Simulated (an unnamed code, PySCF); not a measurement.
# What PBE and CCSD(T) cost for C2H6Ge

C2H6Ge has 9 atoms, and is taken here as neutral and with spin multiplicity 1. A run at the CCSD(T)/def2-TZVPP level (194 basis functions) needed 47 s in the unnamed code, on 4 threads of an Intel Xeon at 2.5 GHz, building on an earlier run.

Neighbour distances: Ge–C 1.94 Å, C–C 1.33 Å, Ge–H 1.54 Å, C–H 1.09 Å. Single points, run with the unnamed code. Settings: no search from other starts; started from an earlier run. Each one ran with 4 threads of an Intel Xeon at 2.5 GHz.

| Method | Basis | Energy (hartree) | Correlation energy (hartree) | HOMO–LUMO gap (eV) | Dipole (D) | Wall time | Notes |
| --- | --- | --- | --- | --- | --- | --- | --- |
| BLYP-D4 | def2-TZVP (146 functions) | −2156.83294 | – | 5.47 | – | 1.6 s |  |
| PBE-D4 | def2-TZVP (146 functions) | −2156.38307 | – | 5.50 | 0.61 | 1.9 s | also forces |
| r²SCAN-D4 | def2-TZVP (146 functions) | −2156.75147 | – | 5.94 | – | 2.5 s |  |
| HF | def2-TZVP (146 functions) | −2154.58927 | – | 13.82 | – | 1.3 s |  |
| BHLYP-D4 | def2-TZVP (146 functions) | −2156.74768 | – | 9.71 | – | 2.0 s |  |
| PBE0-D4 | def2-TZVP (146 functions) | −2156.45172 | – | 7.64 | – | 2.3 s |  |
| r²SCANh-D4 | def2-TZVP (146 functions) | −2156.74065 | – | 6.73 | – | 3.0 s |  |
| PBE-QIDH | def2-TZVP (146 functions) | −2156.10243 | – | – | – | 3.7 s | 11 frozen orbitals |
| MP2 | def2-TZVP (146 functions) | −2155.16427 | −0.57497 | – | – | 2.3 s | 11 frozen orbitals |
| RPA@PBE | def2-TZVP (146 functions) | −2155.49956 | −0.95734 | – | – | 2.9 s | 11 frozen orbitals |
| CCSD(T) | def2-TZVPP (194 functions) | −2155.24153 | −0.65071 | – | – | 47 s | 11 frozen orbitals |

No ratio to PBE-D4/def2-TZVP is drawn for the higher levels, since the runs differ in settings.

Neighbour distances: Ge–C 1.94 Å, C–C 1.33 Å, Ge–H 1.54 Å, C–H 1.09 Å. Single points, run with PySCF 2.14.0. Each one ran with 1 thread of an Intel Xeon at 2.7 GHz.

| Method | Basis | Energy (hartree) | Correlation energy (hartree) | HOMO–LUMO gap (eV) | Dipole (D) | Notes |
| --- | --- | --- | --- | --- | --- | --- |
| TPSS | cc-pVDZ (85 functions) | −2156.74936 | – | 5.81 | 0.66 | also forces |
| HF | def2-SVP (90 functions) | −2154.23898 | – | 14.14 | 0.67 | also forces |
| PBE0 | def2-SVP (90 functions) | −2156.10005 | – | 7.77 | 0.60 | also forces |
| CCSD(T) | cc-pVDZ (85 functions) | −2154.98458 | −0.45391 | – | – | 11 frozen orbitals |

The CCSD(T)/def2-TZVPP run was launched with `dft run in.yaml --threads 4 --pin off --events-out ev --progress --plain --max-ram 3916MiB`.

Each time is the wall time of a single run on a host shared with other jobs, which makes it rough. The unnamed code was a development build of December 2026, and later builds may differ in speed. The results hold for the settings shown, and need not be converged.
